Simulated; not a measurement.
# Timings for CH6BClSi: ωB97X-V and HSE06

CH6BClSi has 10 atoms, and is taken here with a charge of +1 and with spin multiplicity 2. A run at the HSE06-D4/def2-TZVPP level (230 basis functions) took 13 s, on 2 threads of an Arm Neoverse V1.

Neighbour distances include: Si–Cl 2.07 Å, B–Si 2.01 Å, B–C 1.55 Å, Si–H 1.49 Å. Single point with forces, run with an electronic-structure code. Settings: def2-TZVP (172 functions); unrestricted. ωB97X-V took 30 s on 2 threads of an Arm Neoverse V1. Result: energy −815.82452 hartree.

Another geometry was used too. Neighbour distances include: Si–Cl 1.90 Å, B–Si 1.85 Å, B–C 1.43 Å, Si–H 1.37 Å. The geometry need not be a minimum. Single point with forces, computed with an electronic-structure code. Settings: def2-TZVPP (230 functions); unrestricted. HSE06-D4 took 13 s on 2 threads of an Arm Neoverse V1. Result: energy −815.52989 hartree.

The HSE06-D4/def2-TZVPP run was launched with `dft run in.yaml --threads 2 --pin off --events-out ev --progress --plain --max-ram 4352MiB`.

Each time is the wall time of a single run on a shared host, where other jobs can slow it. The program was a development build of December 2026, and later builds may differ in speed. Unless noted, its times include a search for a lower state from other starts. Results belong to these settings; their convergence is not shown here.
